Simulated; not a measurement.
# WNH3S2O: results and run times by method

WNH3S2O has 8 atoms, and is taken here as neutral and with spin multiplicity 1. A run at the CCSD(T)/def2-SVP level (111 basis functions) finished in 11 s, on 2 threads of an Intel Xeon 6975P-C (Granite Rapids). Every run below took under a minute.

Neighbour distances include: W–S 2.14 to 2.35 Å, W–O 1.70 Å, W–N 1.93 Å, S–H 1.36 Å. Single points, run with an electronic-structure code. Settings: core potential. Each run used 2 threads of an Intel Xeon 6975P-C (Granite Rapids).
- MP2 (def2-TZVPP, 244 functions; 12 frozen orbitals): 5.1 s; energy −994.06835 hartree, correlation energy −1.33333 hartree
- CCSD(T) (def2-SVP, 111 functions; 12 frozen orbitals): 11 s; energy −993.30332 hartree, correlation energy −1.04499 hartree

No ratio is drawn from the two times, since the runs differ in settings.

The CCSD(T)/def2-SVP run was launched with `dft run input.yaml --threads 2 --pin off --max-ram 5220MiB --events-out events.jsonl --progress --plain --runs-dir runs`.

Times are wall-clock times, each measured once on a host shared with other jobs, which makes it rough. The program was a development build of December 2026, and later builds may differ in speed. Unless noted, its times include a search for a lower state from other starts. The results hold for the settings shown, and need not be converged.
